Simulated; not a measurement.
# Timings for SiAsPH: r²SCAN and PBE0

SiAsPH (SMILES [Si-]1=[As]P1) has 4 atoms, and is taken here with a charge of −1 and with spin multiplicity 3, which need not be its ground state. A run at the PBE0/def2-TZVPD level (149 basis functions) took 50 s, on 1 thread of an AMD EPYC (Zen 3).

Neighbour distances: As–P 2.40 Å, Si–As 2.24 Å, Si–P 2.37 Å, P–H 1.45 Å. Single point, run with an electronic-structure code. Settings: def2-TZVPD (149 functions); unrestricted. PBE0 took 50 s on 1 thread of an AMD EPYC (Zen 3). Result: energy −2866.81582 hartree.

Another geometry was used too. Neighbour distances: As–P 2.28 Å, Si–As 2.22 Å, Si–P 2.25 Å, P–H 1.41 Å. Single point, computed with an electronic-structure code. Settings: def2-SVPD (94 functions); unrestricted; no search from other starts. r²SCAN-D4 took 16 s on 1 thread of an AMD EPYC (Zen 3). Result: energy −2866.79188 hartree.

The PBE0/def2-TZVPD run was launched with `dft run input.yaml --threads 1 --pin off --max-ram 2610MiB --events-out events.jsonl --progress --plain --runs-dir runs`.

Times are wall-clock times, each measured once on a host shared with other jobs, which makes it rough. The program was a development build of December 2026, and later builds may differ in speed. Unless noted, its times include a search for a lower state from other starts. Results belong to these settings; their convergence is not shown here.
